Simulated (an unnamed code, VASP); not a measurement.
# What r²SCAN cost for KAl

The system is a crystal of composition KAl. A relaxation of cell and atoms at the r²SCAN level (4 atoms, 6×6×6 k mesh) took 2.5 min in the unnamed code, on 1 thread of a virtual AMD Turin (Zen 5).

Starting cell: 4 atoms, space group R-3m, edges of 10.417 Å, angles of 18.5°, 24.78 Å³ per atom. Relaxation of cell and atoms, computed with the unnamed code. Settings: plane waves to 500 eV with PAW; a 6×6×6 k mesh; no spin polarisation. r²SCAN took 2.5 min on 1 thread of a virtual AMD Turin (Zen 5). Result: relaxed volume 44.01 Å³/atom, no gap.

Another cell: 2 atoms, space group R-3m, edges of 6.360 Å, angles of 31.6°, 31.40 Å³ per atom. Single point with forces and stress, computed with VASP 6.6.1. Settings: plane waves to 520 eV with PAW (Al, K_sv); an 18×18×18 k mesh; no spin polarisation; PBE. Result: no gap, pressure 0.0 GPa.

The r²SCAN run was launched with `dft run input.yaml --threads 1 --pin off --max-ram 2560MiB --backend cpu --events-out ev --progress --plain --runs-dir out`.

Times are wall-clock times, each measured once on a shared host, where other jobs can slow it. The times of the unnamed code are those of a development build of December 2026. Results belong to these settings; their convergence is not shown here.
